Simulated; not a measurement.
# How long does MP2 take for CHAlOSe?

CHAlOSe (SMILES [Se]=[C]1[O][AlH]1) has 5 atoms, and is taken here as neutral and with spin multiplicity 3, which need not be its ground state. A run at the MP2/def2-TZVPP level (166 basis functions) needed 27 s, on 2 threads of an Arm Neoverse V1. Every run below took under a minute.

Neighbour distances include: C–Se 1.75 Å, Al–O 1.77 Å, Al–C 1.89 Å, C–O 1.34 Å. Single points, run with an electronic-structure code. Settings: unrestricted. Each run used 2 threads of an Arm Neoverse V1.

| Method | Basis | Energy (hartree) | Correlation energy (hartree) | Dipole (D) | Wall time | Notes |
| --- | --- | --- | --- | --- | --- | --- |
| CAM-B3LYP-D3(BJ)-ATM | aug-pcseg-2 (224 functions) | −2757.99181 | – | 3.43 | 39 s | also forces |
| MP2 | def2-TZVPP (166 functions) | −2755.70885 | −0.68778 | – | 27 s | 16 frozen orbitals; density fitting |

No cost ratio is given, since the runs differ in settings.

The MP2/def2-TZVPP run was launched with `dft run in.yaml --threads 2 --pin off --events-out ev --progress --plain --max-ram 4352MiB`.

Each time is the wall time of a single run on a shared host, where other jobs can slow it. The program was a development build of December 2026, and later builds may differ in speed. Unless noted, its times include a search for a lower state from other starts. Results belong to these settings; their convergence is not shown here.
